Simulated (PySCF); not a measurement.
# What OPBE and B3LYP cost for C4H8NO

C4H8NO (SMILES [CH2]C(=O)N(C)C) has 14 atoms, and is taken here as neutral and with spin multiplicity 2. A run at the B3LYP-D3(BJ)/def2-TZVP level (234 basis functions) needed 34 s in PySCF, on 1 thread of an Arm Neoverse V2. Every run below took under a minute.

Neighbour distances: C–O 1.23 Å, C–N 1.38 to 1.44 Å, C–C 1.46 Å, C–H 1.09 to 1.11 Å. Single points, computed with PySCF 2.14.0 (with in-house routines). Settings: def2-TZVP (234 functions); unrestricted; density fitting. Hardware for each run: 1 thread of an Arm Neoverse V2.
- OPBE: 38 s; energy −287.13987 hartree, dipole 3.64 D
- B3LYP-D3(BJ): 34 s; energy −287.29938 hartree, dipole 3.80 D
- HSE06: 53 s; energy −286.96454 hartree, dipole 3.81 D
- PBE0-D3(BJ): 34 s; energy −286.94801 hartree, dipole 3.80 D

At the same numerical settings on the same kind of machine, PBE0-D3(BJ) took about 0.88 times as long as OPBE. A ratio under one can come from fewer iterations or a quieter host. No ratio to OPBE is drawn for B3LYP-D3(BJ), because of possibly different loads on the hosts.

Each time is the wall time of a single run on a host shared with other jobs, which makes it rough. The results hold for the settings shown, and need not be converged.
